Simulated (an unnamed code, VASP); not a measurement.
Timings for MgPt2O3: r²SCAN

The system is a crystal of composition MgPt2O3. A relaxation of cell and atoms at the r²SCAN+rVV10 level (6 atoms, 6×6×6 k mesh) needed 29 min in VASP, with 1 MPI rank on an AMD EPYC (Zen 5).

Starting cell: 6 atoms, space group Cmmm, edges of 4.657, 4.657 and 3.689 Å, angles of 90°, 90° and 112°, 12.37 Å³ per atom. Relaxation of cell and atoms, run with VASP 6.6.1. Settings: plane waves to 660 eV with PAW (Mg, O, Pt); a 6×6×6 k mesh; no spin polarisation. r²SCAN+rVV10 took 29 min with 1 MPI rank on an AMD EPYC (Zen 5). Result: relaxed volume 12.42 Å³/atom, no gap.

The time of r²SCAN+rVV10 includes a first relaxation with PBE, which took 8.8 min.

Starting cell: 12 atoms, space group P1, edges of 4.683, 4.667 and 7.322 Å, angles of 90.1°, 90° and 111.6°, 12.40 Å³ per atom. Relaxation of cell and atoms, computed with the unnamed code. Settings: plane waves to 420 eV with PAW; a 4×4×2 k mesh; no spin polarisation; PBEsol. Result: relaxed volume 12.58 Å³/atom, no gap.

Each step of the r²SCAN+rVV10 run was launched with:
    mpirun -np 1 vasp_std > vasp.out

Times are wall-clock times, each measured once on a shared host, where other jobs can slow it. The unnamed code was a development build of December 2026. The results hold for the settings shown, and need not be converged.
